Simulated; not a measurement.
The cost of calculations on C9H21Ga

C9H21Ga has 31 atoms, and is taken here with a charge of −1 and with spin multiplicity 2. A run at the PBE0-D4/def2-TZVP level (453 basis functions) took 38 s, on 4 threads of an Arm Neoverse V2.

Neighbour distances: Ga–C 1.98 to 1.99 Å, C–C 1.53 to 1.54 Å, C–H 1.10 to 1.11 Å. Single points, computed with an electronic-structure code. Each one ran with 4 threads of an Arm Neoverse V2.

Method   Basis                      Energy (hartree)  Wall time  Notes
PBE-D4   def2-TZVP (453 functions)  −2279.77806       18 s       unrestricted; no search from other starts; started from an earlier run
B97M-V   STO-3G (84 functions)      −2253.39374       2.8 min    restricted open-shell
HF       def2-TZVP (453 functions)  −2276.34433       33 s       unrestricted; no search from other starts; started from an earlier run
PBE0-D4  def2-TZVP (453 functions)  −2279.88350       38 s       unrestricted; no search from other starts

No ratio to PBE-D4/def2-TZVP is drawn for B97M-V/STO-3G or PBE0-D4/def2-TZVP, since the runs differ in settings. The highest filled level lies above zero in at least one run, where the extra charge is then held only by the finite basis.

The PBE0-D4/def2-TZVP run was launched with:
    dft run in.yaml --threads 4 --pin off --events-out ev --progress --plain --max-ram 6963MiB

Times are wall-clock times, each measured once on a host shared with other jobs, which makes it rough. The program was a development build of December 2026, and later builds may differ in speed. Unless noted, its times include a search for a lower state from other starts. The results hold for the settings shown, and need not be converged.
